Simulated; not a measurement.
# Timings for CH3AlN: PBE, CCSD(T) and more

CH3AlN has 6 atoms, and is taken here as neutral and with spin multiplicity 2. A run at the CCSD(T)/def2-TZVPP level (146 basis functions) took 39 s, on 2 threads of an Arm Neoverse V2.

Neighbour distances include: Al–N 1.94 Å, Al–C 2.07 Å, C–N 1.22 Å, Al–H 1.58 Å. Single points, computed with an electronic-structure code. Settings: def2-TZVPP (146 functions); unrestricted. Each one ran with 2 threads of an Arm Neoverse V2.

| Method | Energy (hartree) | Correlation energy (hartree) | Wall time | Notes |
| --- | --- | --- | --- | --- |
| PBE-D4 | −336.81663 | – | 2.1 s |  |
| r²SCAN-D4 | −336.98987 | – | 6.0 s |  |
| B3LYP-D4 | −337.10336 | – | 3.0 s |  |
| PBE0-D4 | −336.84175 | – | 3.1 s |  |
| ωB97M-V | −337.01408 | – | 10 s |  |
| CCSD(T) | −336.43940 | −0.46501 | 39 s | 7 frozen orbitals |

No ratio to PBE-D4 is drawn for the higher levels, because of different settings or searches for a lower state.

The CCSD(T) run was launched with `dft run in.yaml --threads 2 --pin off --events-out ev --progress --plain --max-ram 4352MiB`.

Each time is the wall time of a single run on a shared host, where other jobs can slow it. The times of the program are those of a development build of December 2026. Unless noted, its times include a search for a lower state from other starts. The results hold for the settings shown, and need not be converged.
